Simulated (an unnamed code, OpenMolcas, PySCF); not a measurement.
How long does full CI take for MgHCl?

MgHCl (SMILES [MgH][Cl]) has 3 atoms, and is taken here as neutral and with spin multiplicity 3, which need not be its ground state. A run at the full CI/STO-3G level (19 basis functions) needed 1.1 s in the unnamed code, on 1 thread of an Arm Neoverse V1. Every run below took under five minutes.

Neighbour distances: Mg–Cl 2.19 Å, Mg–H 1.69 Å. Single points, computed with the unnamed code. Settings: STO-3G (19 functions); unrestricted. Each run used 1 thread of an Arm Neoverse V1.

Method    Energy (hartree)  Correlation energy (hartree)  Wall time  Notes
BLYP      −653.07972        –                             46 s
PBE       −652.81113        –                             54 s
HF        −652.09636        –                             0.12 s
B3LYP     −653.15298        –                             26 s
HSE06     −652.89777        –                             7.8 s
PBE0      −652.91043        –                             5.7 s
B2PLYP    −652.86410        –                             3.0 s      6 frozen orbitals
MP2       −652.12019        −0.02383                      0.12 s     6 frozen orbitals
CCSD(T)   −652.12506        −0.02869                      0.38 s     6 frozen orbitals
CCSDT     −652.12509        −0.02873                      1.8 s      6 frozen orbitals
CCSDT(Q)  −652.12510        −0.02873                      4.2 s      6 frozen orbitals
CCSDTQ    −652.12509        −0.02873                      86 s       6 frozen orbitals
full CI   −652.12509        –                             1.1 s      6 frozen orbitals

No ratio to PBE is drawn for the higher levels, because of different settings or searches for a lower state.

The geometry is the same as above. Single points, run with OpenMolcas 26.06. Settings: STO-3G (19 functions); unrestricted. Each one ran with 1 thread of an Arm Neoverse V1.

Method  Energy (hartree)  Dipole (D)
PBE     −652.80997        8.13
r²SCAN  −653.11188        8.33
HF      −652.09636        7.64
B3LYP   −653.15285        4.72

The geometry is the same as above. Single points, run with PySCF 2.14.0. Settings: STO-3G (19 functions); unrestricted.

Method   Energy (hartree)  Correlation energy (hartree)  Dipole (D)  Notes
B3LYP    −653.15285        –                             4.72
B2PLYP   −652.86410        –                             –           6 frozen orbitals
MP2      −652.12019        −0.02383                      –           6 frozen orbitals
CISD     −652.12366        −0.02730                      –           6 frozen orbitals
CCSD(T)  −652.12506        −0.02869                      –           6 frozen orbitals
CCSDT    −652.12509        −0.02873                      –           6 frozen orbitals

No ratio to B3LYP is drawn for the higher levels, because of different hardware or a very short run.

The full CI run was launched with:
    dft run in.yaml --threads 1 --pin off --max-ram 2610MiB --events-out events.jsonl --progress --plain --runs-dir runs

Times are wall-clock times, each measured once on a shared host, where other jobs can slow it. The unnamed code was a development build of December 2026, and later builds may differ in speed. Unless noted, its times include a search for a lower state from other starts. The results hold for the settings shown, and need not be converged.
